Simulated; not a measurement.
# The cost of calculations on B2SiH

B2SiH has 4 atoms, and is taken here as neutral and with spin multiplicity 2. A run at the CCSD(T)/def2-QZVPP level (214 basis functions) finished in 4.2 min, on 4 threads of an Arm Neoverse V2. Every run below took under five minutes.

Neighbour distances: B–Si 1.95 to 2.00 Å, B–B 1.73 Å, B–H 1.19 Å. Single points, run with an electronic-structure code.

| Method | Basis | Energy (hartree) | Correlation energy (hartree) | Wall time | Hardware | Notes |
| --- | --- | --- | --- | --- | --- | --- |
| PBE | cc-pVDZ (51 functions) | −339.38697 | – | 7.5 s | 1 thread, Arm Neoverse V2 | unrestricted |
| r²SCAN | cc-pVDZ (51 functions) | −339.55273 | – | 18 s | 1 thread, Arm Neoverse V2 | unrestricted |
| HF | cc-pVDZ (51 functions) | −338.70420 | – | 2.3 s | 1 thread, Arm Neoverse V2 | unrestricted |
| B3LYP | cc-pVDZ (51 functions) | −339.63149 | – | 3.5 s | 1 thread, Arm Neoverse V2 | unrestricted |
| PBE0 | cc-pVDZ (51 functions) | −339.41574 | – | 4.2 s | 1 thread, Arm Neoverse V2 | unrestricted |
| ωB97M-V | cc-pVDZ (51 functions) | −339.56029 | – | 13 s | 1 thread, Arm Neoverse V2 | unrestricted |
| PBE-QIDH | cc-pVDZ (51 functions) | −339.29176 | – | 4.6 s | 1 thread, Arm Neoverse V2 | 7 frozen orbitals; unrestricted |
| MP2 | def2-SVP (51 functions) | −338.77861 | −0.21353 | 0.31 s | 1 thread, Arm Neoverse V2 | 7 frozen orbitals; unrestricted; no search from other starts; density fitting |
| RPA@PBE | cc-pVDZ (51 functions) | −339.11172 | −0.44712 | 11 s | 1 thread, Arm Neoverse V2 | 7 frozen orbitals; unrestricted |
| MRCISD+Q(9,9) | cc-pVDZ (51 functions) | −338.98648 | – | 11 s | 1 thread, Arm Neoverse V2 | frozen core; restricted open-shell |
| CCSD(T) | cc-pVDZ (51 functions) | −338.98228 | −0.27807 | 24 s | 1 thread, Arm Neoverse V2 | 7 frozen orbitals; unrestricted |
| CCSD(T) | def2-TZVPP (118 functions) | −339.04198 | −0.32135 | 17 s | 1 × NVIDIA H100 + 2 threads, AMD EPYC 7R13 (Zen 3) | 7 frozen orbitals; unrestricted |
| CCSD(T) | def2-QZVPP (214 functions) | −339.06545 | −0.33487 | 4.2 min | 4 threads, Arm Neoverse V2 | 7 frozen orbitals; unrestricted |
| CCSDT(Q) | cc-pVDZ (51 functions) | −338.98914 | −0.30857 | 59 s | 1 thread, Arm Neoverse V2 | 7 frozen orbitals; restricted open-shell |

No ratio to PBE/cc-pVDZ is drawn for the higher levels, because of different hardware or settings or searches for a lower state. ⟨S²⟩ of the unrestricted determinant reaches 1.55, against 0.75 for a pure spin state. The T1 diagnostic reaches 0.086, so coupled cluster is less dependable here than usual.

The CCSD(T)/def2-QZVPP run was launched with `dft run in.yaml --threads 4 --pin off --events-out ev --progress --plain --max-ram 9574MiB`.

Times are wall-clock times, each measured once on a shared host, where other jobs can slow it. Other jobs may have used the GPU too. The times of the program are those of a development build of December 2026. Unless noted, its times include a search for a lower state from other starts. Results belong to these settings; their convergence is not shown here.
